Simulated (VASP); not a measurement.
# The cost of calculations on K2CuTlF6

The system is a crystal of composition K2CuTlF6. A relaxation of cell and atoms at the r²SCAN level (10 atoms, 4×4×4 k mesh) needed 37 min in VASP, with 1 MPI rank on an Intel Xeon.

Starting cell: 10 atoms, space group Fm-3m, edges of 6.187 Å, angles of 60°, 16.75 Å³ per atom. Relaxations of cell and atoms, run with VASP 6.6.1. Settings: no spin polarisation.

| Method | Basis | k mesh | Relaxed volume (Å³/atom) | Gap (eV) | Wall time | Hardware |
| --- | --- | --- | --- | --- | --- | --- |
| LDA | PAW (Cu, F, K_sv, Tl_d), 600 eV | 5×5×5 | 15.01 | none | 11 min | 1 MPI rank, AMD EPYC (Zen 5) |
| PBEsol | PAW (Cu, F, K_sv, Tl_d), 600 eV | 4×4×4 | 15.90 | none | 7.6 min | 1 MPI rank, AMD EPYC (Zen 5) |
| r²SCAN | PAW (Cu, F, K_sv, Tl_d), 660 eV | 4×4×4 | 15.88 | none | 37 min | 1 MPI rank, Intel Xeon |

No ratio to LDA is drawn for r²SCAN, since the runs differ in hardware and settings. The time of r²SCAN includes a first relaxation with PBE, which took 6.7 min.

Each step of the r²SCAN run was launched with `mpirun -np 1 vasp_std > vasp.out`.

Times are wall-clock times, each measured once on a shared host, where other jobs can slow it. The results hold for the settings shown, and need not be converged.
